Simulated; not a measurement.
Timings for C3H7LiZn: HF and r²SCAN

C3H7LiZn has 12 atoms, and is taken here as neutral and with spin multiplicity 1. A run at the r²SCAN-D4/def2-SVP level (117 basis functions) finished in 2.6 s, on 2 threads of an Intel Xeon at 2.7 GHz. Every run below took under ten seconds.

Neighbour distances include: Zn–C 1.93 Å, Li–Zn 2.69 Å, C–C 1.33 to 1.49 Å, Li–C 2.18 to 2.19 Å. Single points, computed with an electronic-structure code. Each one ran with 2 threads of an Intel Xeon at 2.7 GHz.

Method     Basis                     Energy (hartree)  Wall time  Notes
r²SCAN-D4  def2-SVP (117 functions)  −1904.90128       2.6 s      no search from other starts
HF         STO-3G (45 functions)     −1880.77023       1.4 s

No ratio is drawn from the two times, since the runs differ in settings.

The r²SCAN-D4/def2-SVP run was launched with:
    dft run input.yaml --threads 2 --pin off --max-ram 4350MiB --events-out events.jsonl --progress --plain --runs-dir runs

Each time is the wall time of a single run on a host shared with other jobs, which makes it rough. The program was a development build of December 2026, and later builds may differ in speed. Unless noted, its times include a search for a lower state from other starts. The results hold for the settings shown, and need not be converged.
